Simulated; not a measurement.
# How long does CCSD(T) take for C3H10AlBO?

C3H10AlBO has 16 atoms, and is taken here as neutral and with spin multiplicity 1. A run at the CCSD(T)/def2-SVP level (138 basis functions) finished in 16 s, on 2 threads of an Intel Xeon 6975P-C (Granite Rapids). Every run below took under a minute.

Neighbour distances include: Al–O 1.93 Å, Al–C 1.95 to 2.07 Å, C–O 1.41 to 1.46 Å, B–C 1.47 Å. Single points, run with an electronic-structure code. Each one ran with 2 threads of an Intel Xeon 6975P-C (Granite Rapids).
- MP2 (def2-TZVPP, 337 functions; 10 frozen orbitals): 12 s; energy −461.91085 hartree, correlation energy −0.95525 hartree
- CCSD(T) (def2-SVP, 138 functions; 10 frozen orbitals): 16 s; energy −461.49072 hartree, correlation energy −0.86821 hartree

No cost ratio is given, since the runs differ in settings.

Another geometry was used too. Neighbour distances include: Al–O 1.81 Å, Al–C 1.99 to 2.06 Å, C–O 1.41 to 1.50 Å, B–C 1.50 Å. Single point, computed with an electronic-structure code. Settings: def2-SVP (138 functions); no search from other starts. r²SCAN-D4 took 2.3 s on 2 threads of an Intel Xeon 6975P-C (Granite Rapids). Result: energy −462.40487 hartree, HOMO–LUMO gap 5.20 eV.

The CCSD(T)/def2-SVP run was launched with `dft run input.yaml --threads 2 --pin off --max-ram 5220MiB --events-out events.jsonl --progress --plain --runs-dir runs`.

Each time is the wall time of a single run on a shared host, where other jobs can slow it. The program was a development build of December 2026, and later builds may differ in speed. Unless noted, its times include a search for a lower state from other starts. The results hold for the settings shown, and need not be converged.
